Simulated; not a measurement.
# CH2GaMgN at 2 levels of theory: results, times and hardware

CH2GaMgN (SMILES [CH]1=[N][Ga+][MgH-]1) has 6 atoms, and is taken here as neutral and with spin multiplicity 1. A run at the r²SCAN-D4/def2-SVP level (88 basis functions) needed 3.6 s, on 2 threads of an Intel Xeon at 2.5 GHz (Skylake/Cascade Lake).

Neighbour distances include: Mg–Ga 2.76 Å, Ga–N 2.12 Å, Mg–C 2.21 Å, C–N 1.22 Å. Single points, computed with an electronic-structure code. Each run used 2 threads of an Intel Xeon at 2.5 GHz (Skylake/Cascade Lake).

| Method | Basis | Energy (hartree) | HOMO–LUMO gap (eV) | Wall time | Notes |
| --- | --- | --- | --- | --- | --- |
| r²SCAN-D4 | def2-SVP (88 functions) | −2218.42108 | 1.38 | 3.6 s | no search from other starts |
| HF | STO-3G (39 functions) | −2190.04722 | – | 3.6 s |  |

No cost ratio is given, since the runs differ in settings.

The r²SCAN-D4/def2-SVP run was launched with `dft run input.yaml --threads 2 --pin off --max-ram 4350MiB --events-out events.jsonl --progress --plain --runs-dir runs`.

Times are wall-clock times, each measured once on a shared host, where other jobs can slow it. The program was a development build of December 2026, and later builds may differ in speed. Unless noted, its times include a search for a lower state from other starts. The results hold for the settings shown, and need not be converged.
